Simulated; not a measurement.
# C4H4BrCl: results and run times by method

C4H4BrCl (SMILES ClC12CC1(Br)C2) has 10 atoms, and is taken here as neutral and with spin multiplicity 1. A run at the r²SCAN-D4/def2-SVP level (126 basis functions) took 3.9 s, on 2 threads of an Intel Xeon at 2.7 GHz.

Neighbour distances: C–Br 1.88 Å, C–Cl 1.72 Å, C–C 1.49 to 1.50 Å, C–H 1.08 to 1.09 Å. Single points, computed with an electronic-structure code. Hardware for each run: 2 threads of an Intel Xeon at 2.7 GHz.

| Method | Basis | Energy (hartree) | Wall time | Notes |
| --- | --- | --- | --- | --- |
| r²SCAN-D4 | def2-SVP (126 functions) | −3188.40275 | 3.9 s | no search from other starts |
| HF | STO-3G (51 functions) | −3151.09447 | 1.2 s |  |

No ratio is drawn from the two times, since the runs differ in settings.

The r²SCAN-D4/def2-SVP run was launched with `dft run input.yaml --threads 2 --pin off --max-ram 4350MiB --events-out events.jsonl --progress --plain --runs-dir runs`.

Times are wall-clock times, each measured once on a host shared with other jobs, which makes it rough. The times of the program are those of a development build of December 2026. Unless noted, its times include a search for a lower state from other starts. Results belong to these settings; their convergence is not shown here.
